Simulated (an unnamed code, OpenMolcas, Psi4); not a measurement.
What PBE and CCSD(T) cost for GeClF

GeClF has 3 atoms, and is taken here with a charge of +1 and with spin multiplicity 2. A run at the CCSD(T)/def2-TZVPP level (121 basis functions) finished in 22 s in the unnamed code, on 1 thread of an Intel Xeon 6975P-C (Granite Rapids).

Neighbour distances: Ge–Cl 2.09 Å, Ge–F 1.69 Å. Single points, run with the unnamed code. Settings: def2-TZVPP (121 functions); unrestricted. Each run used 1 thread of an Intel Xeon 6975P-C (Granite Rapids).

Method   Energy (hartree)  Correlation energy (hartree)  Wall time  Notes
PBE      −2636.21737       –                             5.1 s
SVWN5    −2631.55141       –                             3.0 s
r²SCAN   −2636.72438       –                             4.2 s
HF       −2634.09240       –                             3.9 s
B3LYP    −2636.86215       –                             3.3 s
PBE0-D4  −2636.29707       –                             3.3 s
ωB97M-V  −2636.64619       –                             9.0 s
B2PLYP   −2636.25728       –                             7.2 s      15 frozen orbitals
MP2      −2634.72667       −0.63424                      3.3 s      15 frozen orbitals
CCSD(T)  −2634.76505       −0.67262                      22 s       15 frozen orbitals

No ratio to PBE is drawn for the higher levels, because of different settings or searches for a lower state. MP2 gives 94 % of the correlation energy of CCSD(T).

Another geometry was used too. Neighbour distances: Ge–Cl 2.18 Å, Ge–F 1.75 Å. Single points, computed with Psi4 1.11. Settings: def2-TZVP (116 functions); unrestricted.

Method      Energy (hartree)  Correlation energy (hartree)  Notes
PBE         −2636.20956       –                             also forces
TPSS        −2636.79762       –
HF          −2634.07649       –
ωB97X-V     −2636.49137       –
DSD-PBEP86  −2635.53420       –                             15 frozen orbitals; density fitting for correlation
MP2         −2634.70759       −0.63110                      15 frozen orbitals
MP3         −2634.71056       −0.63407                      15 frozen orbitals

No ratio to PBE is drawn for the higher levels, since the runs differ in hardware or settings.

The geometry is the same as just above. Single points, computed with OpenMolcas 26.06. Settings: def2-TZVP (116 functions); unrestricted. Hardware for each run: 1 thread of an Intel Xeon Platinum 8259CL (Cascade Lake).

Method  Energy (hartree)
PBE     −2636.20956
r²SCAN  −2636.71306
HF      −2634.07649
PBE0    −2636.28369

The CCSD(T)/def2-TZVPP run was launched with:
    dft run job.yaml --threads 1 --pin off --max-ram 3480MiB --events-out events.jsonl --progress --plain --runs-dir runs

Times are wall-clock times, each measured once on a shared host, where other jobs can slow it. The unnamed code was a development build of December 2026, and later builds may differ in speed. Unless noted, its times include a search for a lower state from other starts. The results hold for the settings shown, and need not be converged.
